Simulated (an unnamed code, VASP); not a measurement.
# Ta2PtN4 at 2 levels of theory: results, times and hardware

The system is a crystal of composition Ta2PtN4. A relaxation of cell and atoms at the r²SCAN+rVV10 level (7 atoms, 8×8×8 k mesh) took 97 s in the unnamed code, on 4 threads of an Intel Xeon at 2.5 GHz (Skylake/Cascade Lake).

Starting cell: 7 atoms, space group I4/mmm, edges of 5.997 Å, angles of 142°, 142° and 54.9°, 11.61 Å³ per atom. Relaxation of cell and atoms, computed with the unnamed code. Settings: plane waves to 500 eV with PAW; an 8×8×8 k mesh; no spin polarisation. r²SCAN+rVV10 took 97 s on 4 threads of an Intel Xeon at 2.5 GHz (Skylake/Cascade Lake). Result: relaxed volume 11.71 Å³/atom, no gap.

The cell is the same as at the start above. Single point with forces, stress and fields on a grid, run with VASP 6.6.1. Settings: plane waves to 600 eV with PAW (N, Pt, Ta_pv); an 8×8×8 k mesh; no spin polarisation. PBEsol result: no gap, pressure 0.7 GPa, largest force 0.124 eV/Å.

The r²SCAN+rVV10 run was launched with `dft run input.yaml --threads 4 --pin off --max-ram 4608MiB --backend cpu --events-out ev --progress --plain --runs-dir out`.

Times are wall-clock times, each measured once on a host shared with other jobs, which makes it rough. The unnamed code was a development build of December 2026, and later builds may differ in speed. The results hold for the settings shown, and need not be converged.
